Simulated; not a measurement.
# C3H7BO2: results and run times by method

C3H7BO2 has 13 atoms, and is taken here with a charge of +1 and with spin multiplicity 2. A run at the CAM-B3LYP/def2-SVPD level (182 basis functions) took 14 s, on 4 threads of an Arm Neoverse V2. Every run below took under a minute.

Neighbour distances include: C–O 1.40 Å, B–O 1.35 Å, C–C 1.56 to 1.57 Å, B–C 1.57 to 1.58 Å. Single point with forces, computed with an electronic-structure code. Settings: def2-SVPD (182 functions); restricted open-shell; density fitting. CAM-B3LYP took 14 s on 4 threads of an Arm Neoverse V2. Result: energy −293.15748 hartree.

Another geometry was used too. Neighbour distances include: C–O 1.50 Å, B–O 1.36 Å, C–C 1.49 to 1.54 Å, B–C 1.52 to 1.59 Å. The geometry need not be a minimum. Single point, run with an electronic-structure code. Settings: aug-cc-pVDZ (201 functions); unrestricted. PBE took 12 s on 4 threads of an Arm Neoverse V2. Result: energy −293.15941 hartree.

The CAM-B3LYP/def2-SVPD run was launched with `dft run in.yaml --threads 4 --pin off --events-out ev --progress --plain --max-ram 10444MiB`.

Each time is the wall time of a single run on a host shared with other jobs, which makes it rough. The times of the program are those of a development build of December 2026. Unless noted, its times include a search for a lower state from other starts. The results hold for the settings shown, and need not be converged.
